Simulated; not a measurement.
# What r²SCAN and CCSD(T) cost for C5H7BS

C5H7BS (SMILES CC1=CC=CB1S) has 14 atoms, and is taken here as neutral and with spin multiplicity 1. A run at the CCSD(T)/def2-SVP level (137 basis functions) took 29 s, on 2 threads of an Intel Xeon Platinum 8488C (Sapphire Rapids).

Neighbour distances include: B–S 1.79 Å, C–C 1.36 to 1.50 Å, B–C 1.58 to 1.60 Å, S–H 1.37 Å. Single points, run with an electronic-structure code. Each run used 2 threads of an Intel Xeon Platinum 8488C (Sapphire Rapids).

| Method | Basis | Energy (hartree) | Correlation energy (hartree) | Wall time | Notes |
| --- | --- | --- | --- | --- | --- |
| MP2 | def2-TZVPP (326 functions) | −616.78353 | −1.07204 | 14 s | 11 frozen orbitals |
| CCSD(T) | def2-SVP (137 functions) | −616.31794 | −0.97657 | 29 s | 11 frozen orbitals |

No cost ratio is given, since the runs differ in settings.

Another geometry was used too. Neighbour distances include: B–S 1.76 Å, C–C 1.34 to 1.49 Å, B–C 1.57 to 1.59 Å, S–H 1.33 Å. Single point, run with an electronic-structure code. Settings: def2-SVP (137 functions); no search from other starts. r²SCAN-D4 took 1.9 s on 2 threads of an Intel Xeon Platinum 8488C (Sapphire Rapids). Result: energy −617.33296 hartree, HOMO–LUMO gap 2.18 eV.

The CCSD(T)/def2-SVP run was launched with `dft run input.yaml --threads 2 --pin off --max-ram 5220MiB --events-out events.jsonl --progress --plain --runs-dir runs`.

Each time is the wall time of a single run on a host shared with other jobs, which makes it rough. The times of the program are those of a development build of December 2026. Unless noted, its times include a search for a lower state from other starts. Results belong to these settings; their convergence is not shown here.
